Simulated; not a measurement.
# How long does CCSD(T) take for C2H3BMg?

C2H3BMg has 7 atoms, and is taken here as neutral and with spin multiplicity 1. A run at the CCSD(T)/def2-TZVPP level (167 basis functions) needed 73 s, on 2 threads of an Intel Xeon at 2.5 GHz.

Neighbour distances: Mg–C 2.03 Å, B–C 1.38 to 1.43 Å, Mg–H 1.70 Å, C–H 1.09 Å. Single points, computed with an electronic-structure code. Settings: def2-TZVPP (167 functions). Hardware for each run: 2 threads of an Intel Xeon at 2.5 GHz.
- PBE-D4: 4.3 s; energy −302.55586 hartree
- r²SCAN-D4: 7.0 s; energy −302.72955 hartree
- B3LYP-D4: 4.5 s; energy −302.86564 hartree
- PBE0-D4: 4.3 s; energy −302.57808 hartree, HOMO–LUMO gap 2.70 eV
- ωB97M-V: 16 s; energy −302.75717 hartree
- CCSD(T) (4 frozen orbitals): 73 s; energy −302.32072 hartree, correlation energy −0.66848 hartree

At the same numerical settings on the same kind of machine, r²SCAN-D4 took about 1.6 times as long as PBE-D4, ωB97M-V about 3.7 times and CCSD(T) about 17 times.

The CCSD(T) run was launched with `dft run in.yaml --threads 2 --pin off --events-out ev --progress --plain --max-ram 4352MiB`.

Each time is the wall time of a single run on a shared host, where other jobs can slow it. The times of the program are those of a development build of December 2026. Unless noted, its times include a search for a lower state from other starts. Results belong to these settings; their convergence is not shown here.
